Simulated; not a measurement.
# GeSi2NH7O: results and run times by method

GeSi2NH7O (SMILES [NH2+]1[SiH2]O[SiH2][GeH-]1) has 12 atoms, and is taken here as neutral and with spin multiplicity 1. A run at the CCSD(T)/def2-SVP level (131 basis functions) needed 30 s, on 2 threads of an Arm Neoverse V2. Every run below took under a minute.

Neighbour distances include: Ge–Si 2.46 Å, Ge–N 2.20 Å, Si–O 1.63 to 1.72 Å, Si–N 1.81 Å. Single points, computed with an electronic-structure code. Each run used 2 threads of an Arm Neoverse V2.
- MP2 (def2-TZVPP, 292 functions; 21 frozen orbitals): 14 s; energy −2787.74995 hartree, correlation energy −0.94225 hartree
- CCSD(T) (def2-SVP, 131 functions; 21 frozen orbitals): 30 s; energy −2787.01021 hartree, correlation energy −0.84447 hartree

No cost ratio is given, since the runs differ in settings.

Another geometry was used too. Neighbour distances include: Ge–Si 2.41 Å, Ge–N 2.27 Å, Si–O 1.58 to 1.71 Å, Si–N 1.79 Å. Single point, run with an electronic-structure code. Settings: def2-SVP (131 functions); no search from other starts. r²SCAN-D4 took 3.9 s on 2 threads of an Arm Neoverse V2. Result: energy −2789.58622 hartree, HOMO–LUMO gap 3.48 eV.

The CCSD(T)/def2-SVP run was launched with `dft run input.yaml --threads 2 --pin off --max-ram 6090MiB --events-out events.jsonl --progress --plain --runs-dir runs`.

Each time is the wall time of a single run on a host shared with other jobs, which makes it rough. The program was a development build of December 2026, and later builds may differ in speed. Unless noted, its times include a search for a lower state from other starts. Results belong to these settings; their convergence is not shown here.
